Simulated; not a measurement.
# The cost of calculations on BeCd2Te3

The system is a crystal of composition BeCd2Te3. A run at the r²SCAN level (12 atoms, 4×4×4 k mesh) needed 62 s, on 1 thread of an Intel Xeon 6975P-C (Granite Rapids).

Cell: 12 atoms, space group Cmc2_1, edges of 7.687, 7.687 and 7.249 Å, angles of 90°, 90° and 60.1°, 30.94 Å³ per atom. Single points, computed with an electronic-structure code. Settings: a 4×4×4 k mesh; no spin polarisation. Each run used 1 thread of an Intel Xeon 6975P-C (Granite Rapids).
- PBE (plane waves to 420 eV with PAW; started from an earlier run; also bands on a path): 3.3 min; gap 1.31 eV
- r²SCAN (plane waves to 500 eV with PAW; also forces and stress): 62 s; gap 1.82 eV, pressure −0.8 GPa, largest force 0.122 eV/Å

No ratio is drawn from the two times, since the runs differ in settings.

The r²SCAN run was launched with `dft run input.yaml --threads 1 --pin off --max-ram 2560MiB --backend cpu --events-out ev --progress --plain --runs-dir out`.

Each time is the wall time of a single run on a shared host, where other jobs can slow it. The times of the program are those of a development build of December 2026. Gaps are read on the k mesh, which can miss the band edges. Results belong to these settings; their convergence is not shown here.
